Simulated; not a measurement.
# The cost of calculations on CH5GeN

CH5GeN (SMILES C#N.[GeH4]) has 8 atoms, and is taken here as neutral and with spin multiplicity 1. A run at the CCSD(T)/def2-TZVPPD level (213 basis functions) finished in 40 s, on 4 threads of an Intel Xeon Platinum 8175M (Skylake).

Neighbour distances: C–N 1.15 Å, Ge–H 1.53 to 1.54 Å, C–H 1.07 Å. No bond of normal length joins CHN and GeH4, which come within 3.30 Å. Single points, computed with an electronic-structure code. Each run used 4 threads of an Intel Xeon Platinum 8175M (Skylake).

| Method | Basis | Energy (hartree) | Correlation energy (hartree) | HOMO–LUMO gap (eV) | Wall time | Notes |
| --- | --- | --- | --- | --- | --- | --- |
| PBE-D4 | def2-TZVPPD (213 functions) | −2172.41053 | – | – | 1.4 s |  |
| revPBE-D4 | def2-TZVPPD (213 functions) | −2172.67621 | – | – | 1.4 s |  |
| B97M-V | def2-TZVPPD (213 functions) | −2172.45746 | – | – | 4.3 s |  |
| r²SCAN-D4 | def2-TZVPPD (213 functions) | −2172.78185 | – | – | 2.3 s |  |
| HF | STO-3G (33 functions) | −2145.74918 | – | – | 0.15 s |  |
| B3LYP-D4 | def2-TZVPPD (213 functions) | −2172.91350 | – | – | 2.1 s |  |
| PBE0-D4 | def2-TZVPPD (213 functions) | −2172.46945 | – | 9.09 | 2.1 s |  |
| ωB97M-V | def2-TZVPPD (213 functions) | −2172.68710 | – | – | 4.6 s |  |
| B2PLYP | def2-TZVPPD (213 functions) | −2172.40799 | – | – | 3.8 s | 11 frozen orbitals |
| MP2 | def2-QZVPPD (386 functions) | −2171.54968 | −0.91128 | – | 12 s | 11 frozen orbitals |
| CCSD(T) | def2-TZVPPD (213 functions) | −2171.27038 | −0.67782 | – | 40 s | 11 frozen orbitals |

At the same numerical settings on the same kind of machine, ωB97M-V/def2-TZVPPD took about 3.1 times as long as PBE-D4/def2-TZVPPD, B2PLYP/def2-TZVPPD about 2.6 times and CCSD(T)/def2-TZVPPD about 27 times. No ratio to PBE-D4/def2-TZVPPD is drawn for MP2/def2-QZVPPD, since the runs differ in settings.

The CCSD(T)/def2-TZVPPD run was launched with `dft run in.yaml --threads 4 --pin off --events-out ev --progress --plain --max-ram 9574MiB`.

Times are wall-clock times, each measured once on a shared host, where other jobs can slow it. The times of the program are those of a development build of December 2026. Unless noted, its times include a search for a lower state from other starts. Results belong to these settings; their convergence is not shown here.
